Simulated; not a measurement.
# C2H4BLi: results and run times by method

C2H4BLi has 8 atoms, and is taken here with a charge of +1 and with spin multiplicity 2. A run at the r²SCAN-D4/def2-SVP level (71 basis functions) needed 2.0 s, on 2 threads of an Arm Neoverse V1. Every run below took under ten seconds.

Neighbour distances include: C–C 1.48 Å, B–C 1.45 to 1.61 Å, Li–C 2.26 Å, Li–B 2.28 Å. Single points, run with an electronic-structure code. Settings: unrestricted. Hardware for each run: 2 threads of an Arm Neoverse V1.

| Method | Basis | Energy (hartree) | Wall time | Notes |
| --- | --- | --- | --- | --- |
| r²SCAN-D4 | def2-SVP (71 functions) | −110.51601 | 2.0 s | no search from other starts |
| HF | STO-3G (24 functions) | −108.56873 | 0.10 s |  |

No ratio is drawn from the two times, since the runs differ in settings.

The r²SCAN-D4/def2-SVP run was launched with `dft run input.yaml --threads 2 --pin off --max-ram 4350MiB --events-out events.jsonl --progress --plain --runs-dir runs`.

Each time is the wall time of a single run on a shared host, where other jobs can slow it. The program was a development build of December 2026, and later builds may differ in speed. Unless noted, its times include a search for a lower state from other starts. The results hold for the settings shown, and need not be converged.
